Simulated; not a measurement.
# How long does BHLYP take for CH8BNO?

CH8BNO has 12 atoms, and is taken here as neutral and with spin multiplicity 1. A geometry optimisation at the BHLYP-D4/6-31G* level (76 basis functions) needed 2.4 min, on 1 thread of an Arm Neoverse V1. Every run below took under five minutes.

Neighbour distances at the start include: B–O 1.35 Å, B–N 1.47 Å, O–H 0.96 Å, N–H 1.00 Å. No bond of normal length joins BNH4O and CH4, which come within 2.27 Å. Geometry optimisation, run with an electronic-structure code. Settings: 6-31G* (76 functions). BHLYP-D4 took 2.4 min on 1 thread of an Arm Neoverse V1. Result: energy −197.71739 hartree, dipole 2.90 D.

Neighbour distances at the start include: B–O 1.37 Å, B–N 1.49 Å, O–H 0.98 Å, N–H 1.02 Å. No bond of normal length joins BNH4O and CH4, which come within 2.23 Å. Geometry optimisation, run with an electronic-structure code. Settings: 6-31G* (76 functions). PBE took 66 s on 1 thread of an Intel Xeon Platinum 8259CL (Cascade Lake). Result: energy −197.55938 hartree, dipole 2.97 D.

The BHLYP-D4 run was launched with `dft run input.yaml --threads 1 --pin off --max-ram 2048MiB --backend cpu --events-out ev --progress --plain --runs-dir out`.

Each time is the wall time of a single run on a host shared with other jobs, which makes it rough. The times of the program are those of a development build of December 2026. Unless noted, its times include a search for a lower state from other starts. Results belong to these settings; their convergence is not shown here.
